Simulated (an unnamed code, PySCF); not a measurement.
What r²SCAN and CCSD(T) cost for C5H6BFO

C5H6BFO (SMILES CB(F)c1ccco1) has 14 atoms, and is taken here as neutral and with spin multiplicity 1. A run at the CCSD(T)/def2-SVP level (142 basis functions) needed 30 s in the unnamed code, on 4 threads of an Arm Neoverse V1.

Neighbour distances include: C–O 1.34 to 1.38 Å, B–F 1.34 Å, C–C 1.37 to 1.42 Å, B–C 1.54 to 1.56 Å. Single points, computed with the unnamed code. Each one ran with 4 threads of an Arm Neoverse V1.

Method   Basis                       Energy (hartree)  Correlation energy (hartree)  Wall time  Notes
MP2      def2-TZVPP (332 functions)  −393.40564        −1.37668                      8.4 s      8 frozen orbitals
CCSD(T)  def2-SVP (142 functions)    −392.76770        −1.19160                      30 s       8 frozen orbitals

No ratio is drawn from the two times, since the runs differ in settings.

Another geometry was used too. Neighbour distances include: B–F 1.33 Å, C–O 1.33 to 1.36 Å, C–C 1.37 to 1.41 Å, B–C 1.54 to 1.58 Å. NMR calculation with field gradients, computed with PySCF 2.14.0 (with in-house routines). Settings: pcSseg-1 (166 functions); density fitting; PBE0. Result: mean C shielding 72.1 ppm, mean H shielding 27.57 ppm, HOMO–LUMO gap 5.81 eV.

Another geometry was used too. Neighbour distances include: C–O 1.33 to 1.36 Å, B–F 1.33 Å, C–C 1.37 to 1.41 Å, B–C 1.54 to 1.58 Å. Single point, computed with the unnamed code. Settings: def2-SVP (142 functions); no search from other starts. r²SCAN-D4 took 1.8 s on 4 threads of an Arm Neoverse V1. Result: energy −393.61419 hartree.

The CCSD(T)/def2-SVP run was launched with:
    dft run input.yaml --threads 4 --pin off --max-ram 7830MiB --events-out events.jsonl --progress --plain --runs-dir runs

Each time is the wall time of a single run on a host shared with other jobs, which makes it rough. The times of the unnamed code are those of a development build of December 2026. Unless noted, its times include a search for a lower state from other starts. Results belong to these settings; their convergence is not shown here.
